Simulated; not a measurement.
C3H4BCl2N at 3 levels of theory: results, times and hardware

C3H4BCl2N (SMILES N#CCB(Cl)CCl) has 11 atoms, and is taken here as neutral and with spin multiplicity 1. A run at the CCSD(T)/def2-SVP level (126 basis functions) needed 23 s, on 2 threads of an Intel Xeon at 2.7 GHz. Every run below took under a minute.

Neighbour distances include: C–Cl 1.83 Å, B–Cl 1.76 Å, C–N 1.16 Å, C–C 1.45 Å. Single points, computed with an electronic-structure code. Each run used 2 threads of an Intel Xeon at 2.7 GHz.

Method   Basis                       Energy (hartree)  Correlation energy (hartree)  Wall time  Notes
MP2      def2-TZVPP (295 functions)  −1115.35527       −1.14854                      13 s       15 frozen orbitals
CCSD(T)  def2-SVP (126 functions)    −1114.66261       −0.98891                      23 s       15 frozen orbitals

No ratio is drawn from the two times, since the runs differ in settings.

Another geometry was used too. Neighbour distances include: C–Cl 1.81 Å, B–Cl 1.69 Å, C–N 1.14 Å, C–C 1.44 Å. Single point, run with an electronic-structure code. Settings: def2-SVP (126 functions); no search from other starts. r²SCAN-D4 took 2.2 s on 2 threads of an Intel Xeon at 2.7 GHz. Result: energy −1116.15062 hartree.

The CCSD(T)/def2-SVP run was launched with:
    dft run input.yaml --threads 2 --pin off --max-ram 4350MiB --events-out events.jsonl --progress --plain --runs-dir runs

Times are wall-clock times, each measured once on a host shared with other jobs, which makes it rough. The times of the program are those of a development build of December 2026. Unless noted, its times include a search for a lower state from other starts. Results belong to these settings; their convergence is not shown here.
